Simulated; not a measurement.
What PBE and G₀W₀@PBE cost for WTe2

The system is a crystal of composition WTe2. A run at the G₀W₀@PBE level (3 atoms, 4×4×4 k mesh) finished in 19 min, on 2 threads of an Intel Xeon Platinum 8488C (Sapphire Rapids).

Cell: 3 atoms, space group R3m, edges of 7.430 Å, angles of 27.6°, 25.88 Å³ per atom. Single points, computed with an electronic-structure code. Settings: no spin polarisation.

Method      Basis        k mesh  Gap (eV)  Pressure (GPa)  Largest force (eV/Å)  Wall time  Hardware                                                Notes
PBE         PAW, 420 eV  6×6×6   0.99      2.5             0.277                 2.5 s      4 threads, Intel Xeon Platinum 8259CL (Cascade Lake)    also forces and stress
r²SCAN      PAW, 500 eV  8×8×8   1.20      1.2             0.029                 19 s       2 threads, Arm Neoverse V1                              also forces, stress and bands on a path
HSE06       PAW, 420 eV  4×4×4   1.61      −1.1            0.254                 46 s       4 threads, Intel Xeon Platinum 8488C (Sapphire Rapids)  also forces, stress, bands on a path and fields on a grid
HSE06       PAW, 420 eV  6×6×6   1.41      −0.9            0.225                 5.6 min    2 threads, Arm Neoverse V1                              also forces, stress and bands on a path
PBE0        PAW, 420 eV  6×6×6   2.05      −0.9            0.216                 5.8 min    2 threads, Arm Neoverse V1                              also forces, stress, bands on a path and fields on a grid
G₀W₀@HSE06  PAW, 420 eV  4×4×4   1.63      –               –                     8.0 min    2 threads, Intel Xeon Platinum 8488C (Sapphire Rapids)  292 empty bands; screening to 140 eV; contour deformation
G₀W₀@LDA    PAW, 420 eV  4×4×4   1.46      –               –                     5.2 min    2 threads, Intel Xeon Platinum 8488C (Sapphire Rapids)  292 empty bands; screening to 140 eV; contour deformation
G₀W₀@PBE    PAW, 420 eV  4×4×4   1.49      –               –                     19 min     2 threads, Intel Xeon Platinum 8488C (Sapphire Rapids)  536 empty bands; screening to 210 eV; contour deformation

No ratio to PBE is drawn for the higher levels, since the runs differ in hardware and settings. The gap is 0.42 eV wider with HSE06 (6×6×6 mesh) than with PBE. The 1.63 eV of G₀W₀@HSE06 is a quasiparticle gap; its starting point has 1.61 eV.

Starting cell: 3 atoms, space group R3m, edges of 7.680 Å, angles of 26.8°, 27.11 Å³ per atom. Relaxation of cell and atoms, computed with an electronic-structure code. Settings: plane waves to 500 eV with PAW; a 12×12×12 k mesh; no spin polarisation. r²SCAN took 3.8 min on 2 threads of an Intel Xeon Platinum 8488C (Sapphire Rapids). Result: relaxed volume 27.37 Å³/atom, gap 1.11 eV.

The G₀W₀@PBE run was launched with:
    dft run input.yaml --threads 2 --pin off --max-ram 3686MiB --backend cpu --events-out ev --progress --plain --runs-dir out

Times are wall-clock times, each measured once on a host shared with other jobs, which makes it rough. The program was a development build of December 2026, and later builds may differ in speed. Gaps are read on the k mesh, which can miss the band edges. Results belong to these settings; their convergence is not shown here.
